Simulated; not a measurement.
# How long does HSE06 take for Rb2CdI4?

The system is a crystal of composition Rb2CdI4. A run at the HSE06 level (14 atoms, 2×2×2 k mesh) finished in 2.3 min, on one NVIDIA H100 GPU and 2 threads of an AMD EPYC 7R13 (Zen 3). Every run below took under five minutes.

Cell: 14 atoms, space group P2_1/m, edges of 8.264, 8.365 and 10.109 Å, angles of 90°, 108.2° and 90°, 47.41 Å³ per atom. Single points with forces, stress and bands on a path, run with an electronic-structure code. Settings: no spin polarisation. Each run used one NVIDIA H100 GPU and 2 threads of an AMD EPYC 7R13 (Zen 3).
- PBE (plane waves to 420 eV with PAW; 4×4×4 mesh): 9.7 s; gap 2.85 eV, pressure 0.5 GPa, largest force 0.083 eV/Å
- r²SCAN (plane waves to 500 eV with PAW; 4×4×4 mesh): 18 s; gap 3.38 eV, pressure 0.0 GPa, largest force 0.003 eV/Å
- HSE06 (plane waves to 420 eV with PAW; 2×2×2 mesh): 2.3 min; gap 3.86 eV, pressure 0.2 GPa, largest force 0.055 eV/Å
- PBE0 (plane waves to 420 eV with PAW; 2×2×2 mesh): 2.3 min; gap 4.55 eV, pressure 0.2 GPa, largest force 0.063 eV/Å

No ratio to PBE is drawn for r²SCAN, HSE06 or PBE0, since the runs differ in settings.

Starting cell: 14 atoms, space group P2_1/m, edges of 8.447, 8.537 and 10.249 Å, angles of 90°, 108° and 90°, 50.22 Å³ per atom. Relaxation of cell and atoms, run with an electronic-structure code. Settings: plane waves to 500 eV with PAW; a 4×4×2 k mesh; no spin polarisation. r²SCAN took 30 s on one NVIDIA H100 GPU and 2 threads of an AMD EPYC 7R13 (Zen 3). Result: relaxed volume 47.41 Å³/atom, gap 3.38 eV.

Each time is the wall time of a single run on a shared host, where other jobs can slow it. Other jobs may have used the GPU too. The program was a development build of December 2026, and later builds may differ in speed. Gaps are read on the k mesh, which can miss the band edges. Results belong to these settings; their convergence is not shown here.
